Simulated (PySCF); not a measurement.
# Timings for C5H15NSi2: B97-2 and PBE0

C5H15NSi2 (SMILES CC(C)N1[SiH2]CC[SiH2]1) has 23 atoms, and is taken here as neutral and with spin multiplicity 1. An NMR calculation at the PBE0/pcSseg-1 level (225 basis functions) took 86 s in PySCF, on 1 thread of an Arm Neoverse N1. Every run below took under five minutes.

Neighbour distances include: Si–N 1.75 Å, Si–C 1.89 Å, C–N 1.46 Å, C–C 1.52 to 1.54 Å. NMR calculations, run with PySCF 2.14.0 (with in-house routines). Settings: pcSseg-1 (225 functions); density fitting. Each run used 1 thread of an Arm Neoverse N1.
- B97-2: 86 s; mean C shielding 161.0 ppm, mean H shielding 29.14 ppm, HOMO–LUMO gap 7.18 eV
- PBE0 (continuum solvent, tetrahydrofuran): 86 s; mean C shielding 162.2 ppm, mean H shielding 28.98 ppm, HOMO–LUMO gap 7.43 eV

No ratio is drawn from the two times, since the runs differ in settings.

Times are wall-clock times, each measured once on a host shared with other jobs, which makes it rough. The results hold for the settings shown, and need not be converged.
